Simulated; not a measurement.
# What PBEsol and HSE06 cost for Ba7Hf8CO24

The system is a supercell of composition Ba7Hf8CO24 with a charge of +1 per cell. A run at the HSE06 level (40 atoms, 1×1×1 shifted k mesh) finished in 18 s, on one NVIDIA GB200 GPU and 8 threads of an Arm Neoverse V2.

Cell: 40 atoms, edges of 8.315 Å, angles of 90°, 14.37 Å³ per atom. Single point with forces, populations and analysis of states, computed with an electronic-structure code. Settings: plane waves to 420 eV with PAW; a 1×1×1 shifted k mesh; spin-polarised; symmetry off. HSE06 took 18 s on one NVIDIA GB200 GPU and 8 threads of an Arm Neoverse V2. Result: gap 3.58 eV, largest force 0.323 eV/Å, net moment 1.00 μB.

Starting cell: 40 atoms, edges of 8.315 Å, angles of 90°, 14.37 Å³ per atom. Its atoms' positions may differ from those above. Relaxation of the atoms, run with an electronic-structure code. Further output: populations. Settings: plane waves to 420 eV with PAW; a 1×1×1 shifted k mesh; spin-polarised; symmetry off. PBEsol took 24 s on one NVIDIA GB200 GPU and 8 threads of an Arm Neoverse V2. Result: gap 1.59 eV, net moment 1.00 μB.

The HSE06 run was launched with `dft run in.yaml --threads 8 --pin off --max-ram 118750MiB --runs-dir r --events-out ev --progress --plain --backend cuda --devices 0, --max-vram 170GiB`.

Times are wall-clock times, each measured once on a shared host, where other jobs can slow it. Other jobs may have used the GPU too. The program was a development build of December 2026, and later builds may differ in speed. With spin, its times can include a search for a lower state. Gaps lie between the cell's highest filled and lowest empty level on the k mesh. The 1×1×1 mesh is coarse, and a denser one would cost more. Results belong to these settings; their convergence is not shown here.
